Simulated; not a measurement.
# How long does PBE0 take for GeSi3H10?

GeSi3H10 has 14 atoms, and is taken here with a charge of +1 and with spin multiplicity 2. A run at the PBE0-D4/def2-TZVP level (219 basis functions) finished in 34 s, on 2 threads of an AMD EPYC 7R13 (Zen 3). Every run below took under a minute.

Neighbour distances: Ge–Si 2.38 Å, Ge–H 1.54 Å, Si–H 1.49 to 1.50 Å. Single points, run with an electronic-structure code. Settings: def2-TZVP (219 functions); unrestricted; no search from other starts. Hardware for each run: 2 threads of an AMD EPYC 7R13 (Zen 3).

| Method | Energy (hartree) | Wall time | Notes |
| --- | --- | --- | --- |
| PBE-D4 | −2950.39843 | 14 s | started from an earlier run |
| PBE0-D4 | −2950.54194 | 34 s |  |
| r²SCANh-D4 | −2951.06641 | 47 s | started from an earlier run |

No ratio to PBE-D4 is drawn for PBE0-D4 or r²SCANh-D4, because of different settings or a start from an earlier run.

The PBE0-D4 run was launched with `dft run in.yaml --threads 2 --pin off --events-out ev --progress --plain --max-ram 32768MiB --backend cpu`.

Times are wall-clock times, each measured once on a host shared with other jobs, which makes it rough. The times of the program are those of a development build of December 2026. Results belong to these settings; their convergence is not shown here.
